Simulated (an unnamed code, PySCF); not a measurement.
# What r²SCAN and CCSD(T) cost for C3H5F3O2Si

C3H5F3O2Si (SMILES O=C(CC(F)(F)F)O[SiH3]) has 14 atoms, and is taken here as neutral and with spin multiplicity 1. A run at the CCSD(T)/def2-SVP level (155 basis functions) needed 65 s in the unnamed code, on 4 threads of an Arm Neoverse V1.

Neighbour distances include: Si–O 1.73 Å, C–F 1.34 to 1.35 Å, C–O 1.21 to 1.34 Å, C–C 1.51 Å. Single points, run with the unnamed code. Each one ran with 4 threads of an Arm Neoverse V1.

| Method | Basis | Energy (hartree) | Correlation energy (hartree) | Wall time | Notes |
| --- | --- | --- | --- | --- | --- |
| MP2 | def2-TZVPP (360 functions) | −855.61952 | −1.80326 | 12 s | 13 frozen orbitals |
| CCSD(T) | def2-SVP (155 functions) | −854.50908 | −1.48695 | 65 s | 13 frozen orbitals |

No cost ratio is given, since the runs differ in settings.

Another geometry was used too. Neighbour distances include: Si–O 1.72 Å, C–F 1.33 to 1.34 Å, C–O 1.20 to 1.33 Å, C–C 1.51 Å. NMR calculation, run with PySCF 2.14.0 (with in-house routines). Settings: pcSseg-1 (185 functions); density fitting; CAM-B3LYP. Result: mean C shielding 65.6 ppm, mean H shielding 27.31 ppm, HOMO–LUMO gap 10.90 eV.

Another geometry was used too. Neighbour distances include: Si–O 1.68 Å, C–F 1.34 Å, C–O 1.20 to 1.31 Å, C–C 1.52 to 1.53 Å. Single point, computed with the unnamed code. Settings: def2-SVP (155 functions); no search from other starts. r²SCAN-D4 took 2.2 s on 4 threads of an Arm Neoverse V1. Result: energy −856.04229 hartree.

The CCSD(T)/def2-SVP run was launched with `dft run input.yaml --threads 4 --pin off --max-ram 7830MiB --events-out events.jsonl --progress --plain --runs-dir runs`.

Each time is the wall time of a single run on a host shared with other jobs, which makes it rough. The unnamed code was a development build of December 2026, and later builds may differ in speed. Unless noted, its times include a search for a lower state from other starts. Results belong to these settings; their convergence is not shown here.
